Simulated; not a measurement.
# Timings for C6H3F2O3S: PBE, MP2 and more

C6H3F2O3S (SMILES O=S(=O)([O-])c1ccc(F)cc1F) has 15 atoms, and is taken here with a charge of −1 and with spin multiplicity 1. A run at the MP2/def2-SVPD level (286 basis functions) needed 12 s, on 4 threads of an Intel Xeon Platinum 8488C (Sapphire Rapids), building on an earlier run. Every run below took under a minute.

Neighbour distances include: S–O 1.48 to 1.49 Å, C–S 1.83 Å, C–F 1.34 to 1.35 Å, C–C 1.39 to 1.40 Å. Single points, run with an electronic-structure code. Settings: no search from other starts; started from an earlier run. Hardware for each run: 4 threads of an Intel Xeon Platinum 8488C (Sapphire Rapids).

| Method | Basis | Energy (hartree) | Correlation energy (hartree) | HOMO–LUMO gap (eV) | Wall time | Notes |
| --- | --- | --- | --- | --- | --- | --- |
| PBE-D4 | def2-SVPD (286 functions) | −1052.62389 | – | 2.99 | 4.2 s |  |
| r²SCAN-D4 | def2-TZVPD (495 functions) | −1054.03432 | – | 3.48 | 13 s |  |
| PBE0-D4 | def2-SVPD (286 functions) | −1052.63899 | – | 5.39 | 7.0 s |  |
| MP2 | def2-SVPD (286 functions) | −1051.25039 | −1.93004 | – | 12 s | 16 frozen orbitals |

No ratio to PBE-D4/def2-SVPD is drawn for r²SCAN-D4/def2-TZVPD, PBE0-D4/def2-SVPD or MP2/def2-SVPD, because of different settings or a start from an earlier run.

The MP2/def2-SVPD run was launched with `dft run in.yaml --threads 4 --pin off --events-out ev --progress --plain --max-ram 6963MiB`.

Each time is the wall time of a single run on a host shared with other jobs, which makes it rough. The program was a development build of December 2026, and later builds may differ in speed. Results belong to these settings; their convergence is not shown here.
